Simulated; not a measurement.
The cost of calculations on CH6SSeSi

CH6SSeSi (SMILES C[SiH](S)[SeH]) has 10 atoms, and is taken here as neutral and with spin multiplicity 1. A run at the CCSD(T)/def2-TZVPP level (247 basis functions) finished in 3.0 min, on 4 threads of an Arm Neoverse V1. Every run below took under five minutes.

Neighbour distances include: Si–Se 2.28 Å, Si–S 2.14 Å, Si–C 1.86 Å, Se–H 1.47 Å. Single points, computed with an electronic-structure code. Each run used 4 threads of an Arm Neoverse V1.

Method     Basis                       Energy (hartree)  Correlation energy (hartree)  HOMO–LUMO gap (eV)  Dipole (D)  Wall time  Notes
PBE-D4     def2-TZVPP (247 functions)  −3130.32997       –                             5.11                2.14        2.9 s      also forces
r²SCAN-D4  def2-TZVPP (247 functions)  −3130.97878       –                             5.68                2.26        6.5 s      also forces
PBE0-D4    def2-TZVPP (247 functions)  −3130.47900       –                             7.14                –           4.2 s
ωB97M-V    def2-TZVPP (247 functions)  −3130.85582       –                             11.13               2.21        15 s       also forces
ωB97X-V    def2-TZVPP (247 functions)  −3130.72793       –                             11.51               –           10 s
B2PLYP     def2-TZVPP (247 functions)  −3130.39561       –                             –                   –           6.5 s      20 frozen orbitals
MP2        def2-QZVPP (466 functions)  −3128.94928       −1.09762                      –                   –           27 s       20 frozen orbitals
CCSD(T)    def2-TZVPP (247 functions)  −3128.62161       −0.83948                      –                   –           3.0 min    20 frozen orbitals

On like hardware and at like settings, r²SCAN-D4/def2-TZVPP took about 2.2 times as long as PBE-D4/def2-TZVPP, and ωB97M-V/def2-TZVPP about 5.2 times. No ratio to PBE-D4/def2-TZVPP is drawn for the other higher levels, since the runs differ in settings.

The CCSD(T)/def2-TZVPP run was launched with:
    dft run in.yaml --threads 4 --pin off --events-out ev --progress --plain --max-ram 10444MiB

Times are wall-clock times, each measured once on a shared host, where other jobs can slow it. The program was a development build of December 2026, and later builds may differ in speed. Unless noted, its times include a search for a lower state from other starts. The results hold for the settings shown, and need not be converged.
